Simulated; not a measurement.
# MgC63 at 2 levels of theory: results, times and hardware

The system is a supercell of composition MgC63 with a charge of +1 per cell. A run at the HSE06 level (64 atoms, 1×1×1 shifted k mesh) finished in 8.7 s, on one NVIDIA GB200 GPU and 8 threads of an Arm Neoverse V2. Every run below took under ten seconds.

Cell: 64 atoms, edges of 7.108 Å, angles of 90°, 5.61 Å³ per atom. Single point with forces, populations and analysis of states, computed with an electronic-structure code. Settings: plane waves to 420 eV with PAW; a 1×1×1 shifted k mesh; spin-polarised; symmetry off. HSE06 took 8.7 s on one NVIDIA GB200 GPU and 8 threads of an Arm Neoverse V2. Result: largest force 0.162 eV/Å.

At one k point in this cell, the results of HSE06 may be off.

Starting cell: 64 atoms, edges of 7.108 Å, angles of 90°, 5.61 Å³ per atom. Its atoms' positions may differ from those above. Relaxation of the atoms, computed with an electronic-structure code. Further output: populations. Settings: plane waves to 420 eV with PAW; a 1×1×1 shifted k mesh; spin-polarised; symmetry off. PBEsol took 5.2 s on one NVIDIA GB200 GPU and 8 threads of an Arm Neoverse V2. Result: gap 0.15 eV, net moment 3.00 μB.

The HSE06 run was launched with `dft run in.yaml --threads 8 --pin off --max-ram 118750MiB --runs-dir r --events-out ev --progress --plain --backend cuda --devices 0, --max-vram 170GiB`.

Times are wall-clock times, each measured once on a host shared with other jobs, which makes it rough. Other jobs may have used the GPU too. The times of the program are those of a development build of December 2026. With spin, its times can include a search for a lower state. Gaps lie between the cell's highest filled and lowest empty level on the k mesh. The 1×1×1 mesh is coarse, and a denser one would cost more. The results hold for the settings shown, and need not be converged.
